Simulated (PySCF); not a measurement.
# How long does TPSS take for NdH2?

NdH2 has 3 atoms, and is taken here with a charge of +2 and with spin multiplicity 1. A run at the TPSS level (40 basis functions) finished in 1.6 s in PySCF, on 2 threads of an AMD EPYC 7R43 (Zen 3), building on an earlier run.

Neighbour distances: Nd–H 1.85 Å. Single points with forces, computed with PySCF 2.14.0. Settings: Nd lcecp-2-SVP with ECP48, H def2-SVP (40 functions); density fitting; 2 f electrons in the core, outside the multiplicity; started from an earlier run. Each run used 2 threads of an AMD EPYC 7R43 (Zen 3).

| Method | Energy (hartree) | HOMO–LUMO gap (eV) | Wall time |
| --- | --- | --- | --- |
| PBE | −40.29641 | 2.68 | 1.2 s |
| TPSS | −40.30124 | 3.03 | 1.6 s |

No cost ratio is given, because of a start from an earlier run.

The TPSS run was launched with `OMP_NUM_THREADS=2 python run.py`.

Each time is the wall time of a single run on a host shared with other jobs, which makes it rough. Results belong to these settings; their convergence is not shown here.
